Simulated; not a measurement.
# What HF and r²SCAN cost for C4H6BClSi

C4H6BClSi (SMILES BC1=C(Cl)[SiH2]C=C1) has 13 atoms, and is taken here as neutral and with spin multiplicity 1. A run at the r²SCAN-D4/def2-SVP level (136 basis functions) took 13 s, on 2 threads of an Intel Xeon at 2.5 GHz (Skylake/Cascade Lake). Every run below took under a minute.

Neighbour distances include: C–Cl 1.70 Å, Si–C 1.88 to 1.91 Å, C–C 1.34 to 1.47 Å, B–C 1.54 Å. Single points, computed with an electronic-structure code. Each run used 2 threads of an Intel Xeon at 2.5 GHz (Skylake/Cascade Lake).
- r²SCAN-D4 (def2-SVP, 136 functions; no search from other starts): 13 s; energy −929.97927 hartree, HOMO–LUMO gap 2.60 eV
- HF (STO-3G, 49 functions): 2.9 s; energy −917.61557 hartree

No ratio is drawn from the two times, since the runs differ in settings. A busy host probably lengthened the run of HF/STO-3G.

The r²SCAN-D4/def2-SVP run was launched with `dft run input.yaml --threads 2 --pin off --max-ram 5220MiB --events-out events.jsonl --progress --plain --runs-dir runs`.

Times are wall-clock times, each measured once on a shared host, where other jobs can slow it. The program was a development build of December 2026, and later builds may differ in speed. Unless noted, its times include a search for a lower state from other starts. Results belong to these settings; their convergence is not shown here.
